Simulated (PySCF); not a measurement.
# Timings for C3H8O3Si2: WP04 and PBE0

C3H8O3Si2 (SMILES O=C(O)[SiH]1CC[SiH2]O1) has 16 atoms, and is taken here as neutral and with spin multiplicity 1. An NMR calculation at the PBE0/pcSseg-1 level (190 basis functions) needed 22 s in PySCF, on 1 thread of an Arm Neoverse V2. Every run below took under a minute.

Neighbour distances include: Si–O 1.67 to 1.68 Å, Si–C 1.89 to 1.92 Å, C–O 1.20 to 1.34 Å, C–C 1.55 Å. NMR calculations, computed with PySCF 2.14.0 (with in-house routines). Settings: pcSseg-1 (190 functions); density fitting. Hardware for each run: 1 thread of an Arm Neoverse V2.

| Method | Mean C shielding (ppm) | Mean H shielding (ppm) | HOMO–LUMO gap (eV) | Wall time | Notes |
| --- | --- | --- | --- | --- | --- |
| PBE0 | 116.3 | 27.86 | 6.98 | 22 s | continuum solvent, methanol |
| WP04 | 103.3 | 28.68 | 5.94 | 21 s |  |

No ratio is drawn from the two times, since the runs differ in settings.

Times are wall-clock times, each measured once on a host shared with other jobs, which makes it rough. Results belong to these settings; their convergence is not shown here.
